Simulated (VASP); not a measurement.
# How long does r²SCAN take for Li16SO7?

The system is a supercell of composition Li16SO7. A run at the r²SCAN level (24 atoms, 4×4×4 k mesh) finished in 21 min in VASP, with 1 MPI rank on an AMD EPYC 7R43 (Zen 3).

Cell: 24 atoms, edges of 6.520 Å, angles of 60°, 8.16 Å³ per atom. Single points with forces and stress, run with VASP 6.6.1. Settings: plane waves to 520 eV with PAW (Li_sv, O, S); a 4×4×4 k mesh; no spin polarisation. Each run used 1 MPI rank on an AMD EPYC 7R43 (Zen 3).

| Method | Gap (eV) | Largest force (eV/Å) | Wall time | Notes |
| --- | --- | --- | --- | --- |
| PBE | 3.86 | 0.004 | 4.0 min |  |
| r²SCAN | 4.53 | 0.009 | 21 min | also field gradients |

No ratio is drawn from the two times, since the runs differ in settings. From PBE to r²SCAN the gap goes from 3.86 to 4.53 eV. The time of r²SCAN includes a first step with PBE, which took 2.9 min.

Each step of the r²SCAN run was launched with `mpirun -np 1 vasp_std > vasp.out`.

Times are wall-clock times, each measured once on a shared host, where other jobs can slow it. Gaps lie between the cell's highest filled and lowest empty level on the k mesh. The results hold for the settings shown, and need not be converged.
